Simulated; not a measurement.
# The cost of calculations on WO3

WO3 has 4 atoms, and is taken here as neutral and with spin multiplicity 5, which need not be its ground state. A run at the CCSD(T)/def2-TZVPP level (149 basis functions) needed 3.4 min, on 4 threads of an Arm Neoverse V2, building on an earlier run. Every run below took under five minutes.

Neighbour distances: W–O 1.69 to 1.94 Å. Single points, run with an electronic-structure code. Settings: unrestricted; no search from other starts; core potential; started from an earlier run. Each run used 4 threads of an Arm Neoverse V2.

| Method | Basis | Energy (hartree) | Correlation energy (hartree) | Wall time | Notes |
| --- | --- | --- | --- | --- | --- |
| PBE-D4 | def2-TZVP (133 functions) | −292.59483 | – | 2.4 s |  |
| r²SCAN-D4 | def2-TZVP (133 functions) | −292.71216 | – | 8.0 s |  |
| LC-ωPBE | def2-TZVP (133 functions) | −292.63283 | – | 4.8 s |  |
| PBE0-D4 | def2-TZVP (133 functions) | −292.51931 | – | 4.5 s |  |
| r²SCAN0-D4 | def2-TZVP (133 functions) | −292.60499 | – | 9.5 s |  |
| PBE-QIDH | def2-TZVP (133 functions) | −292.34520 | – | 6.5 s | 3 frozen orbitals |
| MP2 | def2-TZVP (133 functions) | −291.99878 | −0.95021 | 4.4 s | 3 frozen orbitals |
| RPA@PBE | def2-TZVP (133 functions) | −292.42532 | −1.50043 | 2.9 s | 3 frozen orbitals |
| CCSD(T) | def2-TZVPP (149 functions) | −292.12050 | −1.06432 | 3.4 min | 3 frozen orbitals |

No ratio to PBE-D4/def2-TZVP is drawn for the higher levels, because of different settings or a start from an earlier run.

The CCSD(T)/def2-TZVPP run was launched with `dft run in.yaml --threads 4 --pin off --events-out ev --progress --plain --max-ram 3916MiB`.

Each time is the wall time of a single run on a host shared with other jobs, which makes it rough. The program was a development build of December 2026, and later builds may differ in speed. Results belong to these settings; their convergence is not shown here.
